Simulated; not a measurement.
Timings for CH8SSi3: PBE, CCSD(T) and more

CH8SSi3 has 13 atoms, and is taken here as neutral and with spin multiplicity 1. A run at the CCSD(T)/def2-TZVPP level (311 basis functions) took 15 min, on 4 threads of an Arm Neoverse V1.

Neighbour distances include: Si–S 2.15 to 2.16 Å, Si–Si 2.34 to 2.70 Å, Si–C 1.88 to 1.89 Å, Si–H 1.49 Å. Single points, computed with an electronic-structure code. Hardware for each run: 4 threads of an Arm Neoverse V1.

Method     Basis                       Energy (hartree)  Correlation energy (hartree)  HOMO–LUMO gap (eV)  Dipole (D)  Wall time  Notes
PBE-D4     def2-TZVPP (311 functions)  −1309.03038       –                             4.37                1.84        4.2 s      also forces
r²SCAN-D4  def2-TZVPP (311 functions)  −1309.57580       –                             4.90                1.93        8.5 s      also forces
B3LYP-D4   def2-TZVPP (311 functions)  −1309.80879       –                             5.93                1.90        10 s       also forces
PBE0-D4    def2-TZVPP (311 functions)  −1309.16154       –                             6.31                –           6.5 s
ωB97X-V    def2-TZVPP (311 functions)  −1309.49829       –                             10.55               –           15 s
B2PLYP     def2-TZVPP (311 functions)  −1309.16711       –                             –                   –           9.5 s      21 frozen orbitals
MP2        def2-QZVPP (577 functions)  −1307.78185       −0.76839                      –                   –           41 s       21 frozen orbitals
CCSD(T)    def2-TZVPP (311 functions)  −1307.79587       −0.82195                      –                   –           15 min     21 frozen orbitals

On like hardware and at like settings, r²SCAN-D4/def2-TZVPP took about 2.0 times as long as PBE-D4/def2-TZVPP, and B3LYP-D4/def2-TZVPP about 2.4 times. No ratio to PBE-D4/def2-TZVPP is drawn for the other higher levels, since the runs differ in settings.

The CCSD(T)/def2-TZVPP run was launched with:
    dft run in.yaml --threads 4 --pin off --events-out ev --progress --plain --max-ram 10444MiB

Times are wall-clock times, each measured once on a host shared with other jobs, which makes it rough. The times of the program are those of a development build of December 2026. Unless noted, its times include a search for a lower state from other starts. Results belong to these settings; their convergence is not shown here.
